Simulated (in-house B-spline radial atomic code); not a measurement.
[The picture that belongs here is missing.]

The U⁴⁷⁺ ion; electrons: 1s1 2s2 2p6 3s2 3p6 3d10 4s2 4p6 4d10. Level of theory: Dirac-Hartree-Fock, average of configuration, Fermi nucleus, basis-set limit. Computed with an in-house B-spline radial code.

The plot shows the large and small radial components of one occupied spinor.

Which spinor (n, l, j) is it?

Answer. It is 1s1/2. The spinor has κ = −1: the large component has l = 0 and 0 radial nodes, the small one has l = 1. The small component carries 13 % of the norm; ⟨r⟩ = 0.0136 bohr and the eigenvalue is −120.3 keV. The nodes of P give n − l − 1 and its extent picks the shell; Q has as many nodes as P for κ < 0 and one more for κ > 0.

Time and hardware: the run behind this took 0.55 s of wall time on one thread (processor not recorded).
